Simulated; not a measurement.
# How long does HSE06 take for KGe64?

The system is a supercell of composition KGe64 with a charge of +1 per cell. A run at the HSE06 level (65 atoms, 1×1×1 shifted k mesh) needed 1.9 min, on one NVIDIA H100 GPU and 4 threads of an AMD EPYC 7R13 (Zen 3).

Cell: 65 atoms, edges of 11.351 Å, angles of 90°, 22.50 Å³ per atom. Single point with forces, populations, fields on a grid and analysis of states, computed with an electronic-structure code. Settings: plane waves to 420 eV with PAW; a 1×1×1 shifted k mesh; no spin polarisation; symmetry off. HSE06 took 1.9 min on one NVIDIA H100 GPU and 4 threads of an AMD EPYC 7R13 (Zen 3). Result: largest force 0.038 eV/Å.

At one k point in this cell, the results of HSE06 may be off.

Starting cell: 65 atoms, edges of 11.351 Å, angles of 90°, 22.50 Å³ per atom. Its atoms' positions may differ from those above. Relaxation of the atoms, run with an electronic-structure code. Further output: populations. Settings: plane waves to 420 eV with PAW; a 1×1×1 shifted k mesh; no spin polarisation; symmetry off. PBEsol took 23 s on one NVIDIA H100 GPU and 4 threads of an AMD EPYC 7R13 (Zen 3). Result: gap 0.52 eV.

The HSE06 run was launched with `dft run in.yaml --threads 4 --pin off --max-ram 61750MiB --runs-dir r --events-out ev --progress --plain --backend cuda --devices 0, --max-vram 37GiB`.

Times are wall-clock times, each measured once on a shared host, where other jobs can slow it. Other jobs may have used the GPU too. The program was a development build of December 2026, and later builds may differ in speed. Gaps lie between the cell's highest filled and lowest empty level on the k mesh. The results hold for the settings shown, and need not be converged.
